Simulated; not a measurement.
# Timings for AlBNH4: PBE, CCSD(T) and more

AlBNH4 (SMILES B[N-][AlH2]) has 7 atoms, and is taken here with a charge of −1 and with spin multiplicity 1. A run at the CCSD(T)/def2-TZVPPD level (190 basis functions) took 35 s, on 2 threads of an Intel Xeon Platinum 8259CL (Cascade Lake). Every run below took under a minute.

Neighbour distances: Al–N 1.71 Å, B–N 1.35 Å, Al–H 1.62 Å, B–H 1.24 Å. Single points, computed with an electronic-structure code. Settings: def2-TZVPPD (190 functions). Each run used 2 threads of an Intel Xeon Platinum 8259CL (Cascade Lake).
- PBE-D4: 2.4 s; energy −324.28357 hartree
- r²SCAN-D4: 4.0 s; energy −324.45558 hartree
- B3LYP-D4: 3.6 s; energy −324.57894 hartree
- PBE0-D4: 4.0 s; energy −324.31174 hartree, HOMO–LUMO gap 4.40 eV
- ωB97M-V: 10 s; energy −324.47294 hartree
- CCSD(T) (7 frozen orbitals): 35 s; energy −323.91669 hartree, correlation energy −0.46670 hartree

At the same numerical settings on the same kind of machine, r²SCAN-D4 took about 1.7 times as long as PBE-D4, ωB97M-V about 4.2 times and CCSD(T) about 15 times.

The CCSD(T) run was launched with `dft run in.yaml --threads 2 --pin off --events-out ev --progress --plain --max-ram 4352MiB`.

Each time is the wall time of a single run on a shared host, where other jobs can slow it. The times of the program are those of a development build of December 2026. Unless noted, its times include a search for a lower state from other starts. Results belong to these settings; their convergence is not shown here.
